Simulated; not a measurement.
CH2ClF2 at 12 levels of theory: results, times and hardware

CH2ClF2 has 6 atoms, and is taken here as neutral and with spin multiplicity 2. A run at the CCSD(T)/def2-TZVPP level (163 basis functions) finished in 50 s, on 4 threads of a virtual AMD Turin. Every run below took under a minute.

Neighbour distances: C–Cl 1.76 Å, C–F 1.33 Å, C–H 1.09 Å. No bond of normal length joins CHClF2 and H, which come within 3.45 Å. The geometry need not be a minimum. Single points, run with an electronic-structure code. Settings: unrestricted. Each one ran with 4 threads of a virtual AMD Turin.

Method     Basis                       Energy (hartree)  Correlation energy (hartree)  Wall time  Notes
BLYP-D4    def2-TZVPP (163 functions)  −699.18201        –                             1.4 s
PBE-D4     def2-TZVPP (163 functions)  −698.79123        –                             1.3 s
B97M-V     def2-TZVPP (163 functions)  −699.01613        –                             3.5 s
r²SCAN-D4  def2-TZVPP (163 functions)  −699.07696        –                             1.8 s
HF         STO-3G (26 functions)       −689.09580        –                             0.15 s
B3LYP-D4   def2-TZVPP (163 functions)  −699.22998        –                             1.9 s
PBE0-D4    def2-TZVPP (163 functions)  −698.82777        –                             1.9 s
ωB97M-V    def2-TZVPP (163 functions)  −699.11920        –                             3.4 s
PBE-QIDH   def2-TZVPP (163 functions)  −698.71167        –                             2.4 s      8 frozen orbitals
MP2        def2-QZVPP (301 functions)  −698.39014        −0.92948                      8.5 s      8 frozen orbitals
RPA@PBE    def2-TZVPP (163 functions)  −698.71209        −1.32716                      2.1 s      8 frozen orbitals
CCSD(T)    def2-TZVPP (163 functions)  −698.33915        −0.90178                      50 s       8 frozen orbitals

No ratio to PBE-D4/def2-TZVPP is drawn for the higher levels, because of different settings or searches for a lower state.

The CCSD(T)/def2-TZVPP run was launched with:
    dft run in.yaml --threads 4 --pin off --events-out ev --progress --plain --max-ram 9574MiB

Each time is the wall time of a single run on a shared host, where other jobs can slow it. The program was a development build of December 2026, and later builds may differ in speed. Unless noted, its times include a search for a lower state from other starts. The results hold for the settings shown, and need not be converged.
